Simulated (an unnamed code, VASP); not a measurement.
# Rb2KCrF6: results and run times by method

The system is a crystal of composition Rb2KCrF6 with a charge of −1 per cell. A run at the r²SCAN level (10 atoms, 7×7×7 k mesh) needed 28 min in VASP, with 1 MPI rank on an AMD EPYC 7R43 (Zen 3).

Cell: 10 atoms, space group Fm-3m, edges of 6.235 Å, angles of 60°, 17.14 Å³ per atom. Single point with forces, stress, Bader charges, populations and fields on a grid, run with the unnamed code. Settings: plane waves to 420 eV with PAW; a 6×6×6 k mesh; spin-polarised; PBE. Result: no gap, largest force 1.396 eV/Å, net moment 3.84 μB.

The forces show that the atoms are well away from equilibrium.

Another cell: 10 atoms, space group Fm-3m, edges of 6.286 Å, angles of 60°, 17.56 Å³ per atom. Single point with forces and stress, run with VASP 6.6.1. Settings: plane waves to 520 eV with PAW (Cr_pv, F, K_sv, Rb_sv); a 7×7×7 k mesh; no spin polarisation. r²SCAN took 28 min with 1 MPI rank on an AMD EPYC 7R43 (Zen 3). Result: no gap, largest force 0.923 eV/Å.

The forces show that the atoms are well away from equilibrium. The time of r²SCAN includes a first step with PBE, which took 4.6 min.

Each step of the r²SCAN run was launched with `mpirun -np 1 vasp_std > vasp.out`.

Times are wall-clock times, each measured once on a shared host, where other jobs can slow it. The unnamed code was a development build of December 2026. The results hold for the settings shown, and need not be converged.
